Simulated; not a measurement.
# How long does PBE0 take for AlH3OClF?

AlH3OClF has 7 atoms, and is taken here as neutral and with spin multiplicity 1. A geometry optimisation at the PBE0/def2-SVP level (79 basis functions) took 31 s, on 1 thread of an Arm Neoverse V2. Every run below took under a minute.

Neighbour distances at the start include: Al–Cl 2.08 Å, Al–F 1.67 Å, Al–O 1.69 Å, O–H 0.96 Å. No bond of normal length joins AlHOClF and H2, which come within 2.13 Å. Geometry optimisation, run with an electronic-structure code. Settings: def2-SVP (79 functions). PBE0 took 31 s on 1 thread of an Arm Neoverse V2. Result: energy −878.86694 hartree, dipole 2.29 D.

Neighbour distances at the start include: Al–Cl 2.08 Å, Al–F 1.68 Å, Al–O 1.68 Å, O–H 0.96 Å. No bond of normal length joins AlHOClF and H2, which come within 2.13 Å. Geometry optimisation, run with an electronic-structure code. Settings: def2-SVP (79 functions). r²SCAN took 22 s on 2 threads of an Arm Neoverse V1. Result: energy −879.18094 hartree, dipole 2.51 D.

The PBE0 run was launched with `dft run input.yaml --threads 1 --pin off --max-ram 2048MiB --backend cpu --events-out ev --progress --plain --runs-dir out`.

Each time is the wall time of a single run on a host shared with other jobs, which makes it rough. The times of the program are those of a development build of December 2026. Unless noted, its times include a search for a lower state from other starts. Results belong to these settings; their convergence is not shown here.
